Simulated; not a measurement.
AlSiH3O at 2 levels of theory: results, times and hardware

AlSiH3O (SMILES [OH+]=[Si][AlH2]) has 6 atoms, and is taken here with a charge of +1 and with spin multiplicity 2. A run at the r²SCAN-D4/def2-SVP level (65 basis functions) finished in 7.0 s, on 1 thread of an Intel Xeon at 2.5 GHz (Skylake/Cascade Lake).

Neighbour distances: Al–Si 2.50 Å, Si–O 1.56 Å, Al–H 1.55 to 1.56 Å, O–H 0.96 Å. Single points, run with an electronic-structure code. Settings: unrestricted. Hardware for each run: 1 thread of an Intel Xeon at 2.5 GHz (Skylake/Cascade Lake).

Method     Basis                    Energy (hartree)  Wall time  Notes
r²SCAN-D4  def2-SVP (65 functions)  −608.29371        7.0 s      no search from other starts
HF         STO-3G (26 functions)    −599.96938        2.4 s

No ratio is drawn from the two times, since the runs differ in settings. A busy host probably lengthened the run of HF/STO-3G.

The r²SCAN-D4/def2-SVP run was launched with:
    dft run input.yaml --threads 1 --pin off --max-ram 2610MiB --events-out events.jsonl --progress --plain --runs-dir runs

Times are wall-clock times, each measured once on a host shared with other jobs, which makes it rough. The program was a development build of December 2026, and later builds may differ in speed. Unless noted, its times include a search for a lower state from other starts. Results belong to these settings; their convergence is not shown here.
